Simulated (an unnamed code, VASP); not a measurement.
Timings for Cd4Se4: HSE06 and more

The system is an interface cell of composition Cd4Se4. A run at the HSE06 level (8 atoms, 3×4×2 k mesh) finished in 70 s in the unnamed code, on one NVIDIA H100 GPU and 2 threads of an AMD EPYC 7R13 (Zen 3).

Cell: 8 atoms, edges of 6.711, 4.124 and 7.820 Å, angles of 90°. Single points with forces, populations and analysis of states, computed with the unnamed code. Settings: a 3×4×2 k mesh; no spin polarisation. Each one ran with one NVIDIA H100 GPU and 2 threads of an AMD EPYC 7R13 (Zen 3).

Method  Basis        Gap (eV)  Largest force (eV/Å)  Wall time
r²SCAN  PAW, 500 eV  1.11      0.032                 16 s
HSE06   PAW, 420 eV  1.56      0.015                 70 s

No ratio is drawn from the two times, since the runs differ in settings.

Another structure of this composition: 8 atoms, edges of 7.021, 4.302 and 7.452 Å, angles of 90°. Single points with forces, stress and fields on a grid, run with VASP 6.6.1. Settings: no spin polarisation.

Method  Basis                 k mesh  Gap (eV)  Largest force (eV/Å)
PBEsol  PAW (Cd, Se), 400 eV  4×6×4   0.54      0.002
r²SCAN  PAW (Cd, Se), 440 eV  3×4×2   1.15      0.012

The HSE06 run was launched with:
    dft run in.yaml --threads 2 --pin off --max-ram 30400MiB --runs-dir r --events-out ev --progress --plain --backend cuda --devices 0, --max-vram 18GiB

Times are wall-clock times, each measured once on a shared host, where other jobs can slow it. Other jobs may have used the GPU too. The unnamed code was a development build of December 2026, and later builds may differ in speed. Gaps lie between the cell's highest filled and lowest empty level on the k mesh. Results belong to these settings; their convergence is not shown here.
